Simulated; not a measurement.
# The cost of calculations on Ti19Sn5O48

The system is a periodic cell of composition Ti19Sn5O48. A run at the HSE06 level (72 atoms, 1×1×1 k mesh) finished in 5.2 min, on 7 threads of an Arm Neoverse V2. Every run below took under ten minutes.

Cell: 72 atoms, space group P1, edges of 9.291, 9.274 and 8.996 Å, angles of 90°, 10.76 Å³ per atom. Single point with forces, populations and analysis of states, computed with an electronic-structure code. Settings: plane waves to 420 eV with PAW; a 1×1×1 k mesh; no spin polarisation. HSE06 took 5.2 min on 7 threads of an Arm Neoverse V2. Result: gap 3.68 eV, largest force 0.317 eV/Å.

Starting cell: 72 atoms, space group P1, edges of 9.250, 9.250 and 8.972 Å, angles of 90°, 10.66 Å³ per atom. Relaxation of the atoms and part of the cell, run with an electronic-structure code. Further output: populations. Settings: plane waves to 420 eV with PAW; a 1×1×1 shifted k mesh; no spin polarisation; symmetry off. PBEsol took 2.6 min on 7 threads of an Arm Neoverse V2. Result: relaxed volume 10.76 Å³/atom, gap 2.33 eV.

Each time is the wall time of a single run on a shared host, where other jobs can slow it. The program was a development build of December 2026, and later builds may differ in speed. Gaps are read on the k mesh, which can miss the band edges. The 1×1×1 mesh is coarse, and a denser one would cost more. Results belong to these settings; their convergence is not shown here.
